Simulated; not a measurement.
# How long does PBE0 take for CuN3H9F?

CuN3H9F has 14 atoms, and is taken here as neutral and with spin multiplicity 3, which need not be its ground state. A run at the PBE0-D4/def2-TZVP level (223 basis functions) finished in 11 s, on 4 threads of an Arm Neoverse V1.

Neighbour distances: Cu–F 1.86 Å, Cu–N 2.05 to 2.06 Å, N–H 1.03 to 1.04 Å. Single points, run with an electronic-structure code. Settings: def2-TZVP (223 functions); unrestricted; no search from other starts. Each run used 4 threads of an Arm Neoverse V1.
- LDA (started from an earlier run): 2.6 s; energy −1905.35808 hartree
- PBE-D4 (started from an earlier run): 5.5 s; energy −1909.61459 hartree
- PBE0-D4: 11 s; energy −1909.61558 hartree

No ratio to PBE-D4 is drawn for PBE0-D4, since the runs differ in settings.

The PBE0-D4 run was launched with `dft run in.yaml --threads 4 --pin off --events-out ev --progress --plain --max-ram 4787MiB`.

Each time is the wall time of a single run on a shared host, where other jobs can slow it. The times of the program are those of a development build of December 2026. The results hold for the settings shown, and need not be converged.
